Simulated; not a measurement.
# CH4F3InO: results and run times by method

CH4F3InO has 10 atoms, and is taken here as neutral and with spin multiplicity 1. A run at the r²SCAN-D4/def2-SVP level (116 basis functions) needed 2.3 s, on 2 threads of an Intel Xeon Platinum 8259CL (Cascade Lake). Every run below took under ten seconds.

Neighbour distances include: In–F 2.03 to 2.12 Å, In–C 2.36 Å, C–O 1.35 Å, F–H 0.98 Å. No bond of normal length joins CH3F2InO and HF, which come within 1.58 Å. Single points, run with an electronic-structure code. Each one ran with 2 threads of an Intel Xeon Platinum 8259CL (Cascade Lake).

| Method | Basis | Energy (hartree) | HOMO–LUMO gap (eV) | Wall time | Notes |
| --- | --- | --- | --- | --- | --- |
| r²SCAN-D4 | def2-SVP (116 functions) | −604.99380 | 3.39 | 2.3 s | no search from other starts; core potential |
| HF | STO-3G (56 functions) | −6090.47393 | – | 0.85 s |  |

No cost ratio is given, since the runs differ in settings.

The r²SCAN-D4/def2-SVP run was launched with `dft run input.yaml --threads 2 --pin off --max-ram 5220MiB --events-out events.jsonl --progress --plain --runs-dir runs`.

Each time is the wall time of a single run on a shared host, where other jobs can slow it. The program was a development build of December 2026, and later builds may differ in speed. Unless noted, its times include a search for a lower state from other starts. The results hold for the settings shown, and need not be converged.
